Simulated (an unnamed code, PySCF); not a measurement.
# Timings for C2H8F3NSi2: PBE, CCSD(T) and more

C2H8F3NSi2 (SMILES C[SiH](N[SiH3])C(F)(F)F) has 16 atoms, and is taken here as neutral and with spin multiplicity 1. A run at the CCSD(T)/def2-SVP level (160 basis functions) took 64 s in the unnamed code, on 4 threads of an Arm Neoverse V1.

Neighbour distances include: Si–N 1.72 to 1.75 Å, Si–C 1.89 to 1.94 Å, C–F 1.35 Å, Si–H 1.46 to 1.47 Å. NMR calculations, run with PySCF 2.14.0 (with in-house routines). Settings: density fitting. Each one ran with 1 thread of an Arm Neoverse V2.

| Method | Basis | Mean C shielding (ppm) | Mean H shielding (ppm) | HOMO–LUMO gap (eV) | Notes |
| --- | --- | --- | --- | --- | --- |
| PBE | 6-31++G** (200 functions) | 127.5 | 29.04 | 5.14 |  |
| PBE0 | pcSseg-1 (190 functions) | 119.3 | 29.13 | 7.70 | also field gradients |

Another geometry was used too. Neighbour distances include: Si–N 1.75 to 1.76 Å, Si–C 1.87 to 1.94 Å, C–F 1.36 to 1.37 Å, Si–H 1.50 to 1.51 Å. Single points, run with the unnamed code. Each run used 4 threads of an Arm Neoverse V1.

| Method | Basis | Energy (hartree) | Correlation energy (hartree) | Wall time | Notes |
| --- | --- | --- | --- | --- | --- |
| MP2 | def2-TZVPP (382 functions) | −1012.84573 | −1.53851 | 13 s | 16 frozen orbitals |
| CCSD(T) | def2-SVP (160 functions) | −1011.85390 | −1.28755 | 64 s | 16 frozen orbitals |

No ratio is drawn from the two times, since the runs differ in settings.

Another geometry was used too. Neighbour distances include: Si–N 1.72 to 1.75 Å, Si–C 1.89 to 1.95 Å, C–F 1.35 Å, Si–H 1.46 to 1.47 Å. Single point, run with the unnamed code. Settings: def2-SVP (160 functions); no search from other starts. r²SCAN-D4 took 2.4 s on 4 threads of an Arm Neoverse V1. Result: energy −1013.58222 hartree.

The CCSD(T)/def2-SVP run was launched with `dft run input.yaml --threads 4 --pin off --max-ram 7830MiB --events-out events.jsonl --progress --plain --runs-dir runs`.

Each time is the wall time of a single run on a host shared with other jobs, which makes it rough. The times of the unnamed code are those of a development build of December 2026. Unless noted, its times include a search for a lower state from other starts. The results hold for the settings shown, and need not be converged.
